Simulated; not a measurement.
# The cost of calculations on GeSi4

GeSi4 has 5 atoms, and is taken here as neutral and with spin multiplicity 3, which need not be its ground state. A run at the PBE0-D4/def2-TZVPD level (226 basis functions) took 88 s, on 4 threads of an Arm Neoverse V2. Every run below took under five minutes.

Neighbour distances: Ge–Si 2.44 Å, Si–Si 2.35 Å. Single points, run with an electronic-structure code. Settings: def2-TZVPD (226 functions); unrestricted; no search from other starts. Hardware for each run: 4 threads of an Arm Neoverse V2.

| Method | Energy (hartree) | Wall time | Notes |
| --- | --- | --- | --- |
| PBE-D4 | −3234.08413 | 18 s | started from an earlier run |
| r²SCAN-D4 | −3234.83940 | 48 s | started from an earlier run |
| PBE0-D4 | −3234.21802 | 88 s |  |

No ratio to PBE-D4 is drawn for r²SCAN-D4 or PBE0-D4, because of different settings or a start from an earlier run.

The PBE0-D4 run was launched with `dft run in.yaml --threads 4 --pin off --events-out ev --progress --plain --max-ram 4787MiB`.

Times are wall-clock times, each measured once on a host shared with other jobs, which makes it rough. The times of the program are those of a development build of December 2026. The results hold for the settings shown, and need not be converged.
